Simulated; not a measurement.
C3H7NaO2 at 4 levels of theory: results, times and hardware

C3H7NaO2 has 13 atoms, and is taken here as neutral and with spin multiplicity 1. A run at the CCSD(T)/def2-SVP level (120 basis functions) finished in 19 s, on 2 threads of an Intel Xeon Platinum 8488C (Sapphire Rapids).

Neighbour distances include: Na–O 2.08 to 2.16 Å, Na–C 2.62 Å, C–O 1.31 to 1.56 Å, C–C 1.53 to 1.54 Å. Single points, computed with an electronic-structure code. Each one ran with 2 threads of an Intel Xeon Platinum 8488C (Sapphire Rapids).

Method   Basis                       Energy (hartree)  Correlation energy (hartree)  HOMO–LUMO gap (eV)  Dipole (D)  Wall time  Notes
PBE0     def2-SVPD (180 functions)   −430.67090        –                             4.42                5.92        5.4 s      also forces
MP2      def2-TZVPP (285 functions)  −430.57858        −1.18500                      –                   –           7.2 s      6 frozen orbitals
CCSD(T)  def2-SVP (120 functions)    −429.90806        −0.88323                      –                   –           19 s       6 frozen orbitals

No ratio to PBE0/def2-SVPD is drawn for MP2/def2-TZVPP or CCSD(T)/def2-SVP, since the runs differ in settings.

Another geometry was used too. Neighbour distances include: Na–O 1.88 to 2.05 Å, Na–C 2.39 Å, C–O 1.30 to 1.52 Å, C–C 1.52 to 1.54 Å. Single point, computed with an electronic-structure code. Settings: def2-SVP (120 functions); no search from other starts. r²SCAN-D4 took 1.9 s on 2 threads of an Intel Xeon Platinum 8488C (Sapphire Rapids). Result: energy −430.86232 hartree.

The CCSD(T)/def2-SVP run was launched with:
    dft run input.yaml --threads 2 --pin off --max-ram 4350MiB --events-out events.jsonl --progress --plain --runs-dir runs

Times are wall-clock times, each measured once on a host shared with other jobs, which makes it rough. The times of the program are those of a development build of December 2026. Unless noted, its times include a search for a lower state from other starts. Results belong to these settings; their convergence is not shown here.
